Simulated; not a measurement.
The cost of calculations on Hf31O63Cl

The system is a supercell of composition Hf31O63Cl with a charge of −3 per cell. A run at the HSE06 level (95 atoms, 1×1×1 k mesh) took 61 s, on one NVIDIA H100 GPU and 4 threads of an AMD EPYC 7R13 (Zen 3), building on an earlier run. Every run below took under five minutes.

Cell: 95 atoms, edges of 10.323, 10.425 and 10.705 Å, angles of 90°, 99.7° and 90°, 11.96 Å³ per atom. Single points with forces, computed with an electronic-structure code. Settings: a 1×1×1 k mesh; no spin polarisation. Each one ran with one NVIDIA H100 GPU and 4 threads of an AMD EPYC 7R13 (Zen 3).

Method  Basis                         Gap (eV)  Largest force (eV/Å)  Wall time  Notes
PBE     PAW (an earlier set), 420 eV  3.80      0.021                 1.9 s      started from an earlier run
r²SCAN  PAW (an earlier set), 500 eV  4.27      0.339                 3.4 s
HSE06   PAW (an earlier set), 420 eV  5.35      0.446                 61 s       started from an earlier run; also populations and analysis of states

No ratio to PBE is drawn for r²SCAN or HSE06, since the runs differ in settings. From PBE to HSE06 the gap goes from 3.80 to 5.35 eV.

Each time is the wall time of a single run on a host shared with other jobs, which makes it rough. Other jobs may have used the GPU too. The times of the program are those of a development build of December 2026. Gaps lie between the cell's highest filled and lowest empty level on the k mesh. Results belong to these settings; their convergence is not shown here.
